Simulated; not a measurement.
# CH2BCl2: results and run times by method

CH2BCl2 has 6 atoms, and is taken here with a charge of +1 and with spin multiplicity 1. A run at the CCSD(T)/def2-TZVPP level (174 basis functions) needed 54 s, on 2 threads of an Arm Neoverse N1. Every run below took under a minute.

Neighbour distances include: C–Cl 1.69 Å, B–Cl 1.71 Å, B–C 1.39 Å, Cl–H 1.33 Å. Single points, computed with an electronic-structure code. Settings: def2-TZVPP (174 functions). Hardware for each run: 2 threads of an Arm Neoverse N1.
- PBE-D4: 2.7 s; energy −983.73621 hartree
- r²SCAN-D4: 6.5 s; energy −984.09184 hartree
- B3LYP-D4: 4.2 s; energy −984.23263 hartree
- PBE0-D4: 4.3 s; energy −983.80872 hartree, HOMO–LUMO gap 4.32 eV
- ωB97M-V: 12 s; energy −984.11362 hartree
- CCSD(T) (12 frozen orbitals): 54 s; energy −983.05443 hartree, correlation energy −0.70170 hartree

With matching settings and hardware, r²SCAN-D4 took about 2.4 times as long as PBE-D4, ωB97M-V about 4.2 times and CCSD(T) about 20 times.

The CCSD(T) run was launched with `dft run in.yaml --threads 2 --pin off --events-out ev --progress --plain --max-ram 4352MiB`.

Each time is the wall time of a single run on a host shared with other jobs, which makes it rough. The program was a development build of December 2026, and later builds may differ in speed. Unless noted, its times include a search for a lower state from other starts. Results belong to these settings; their convergence is not shown here.
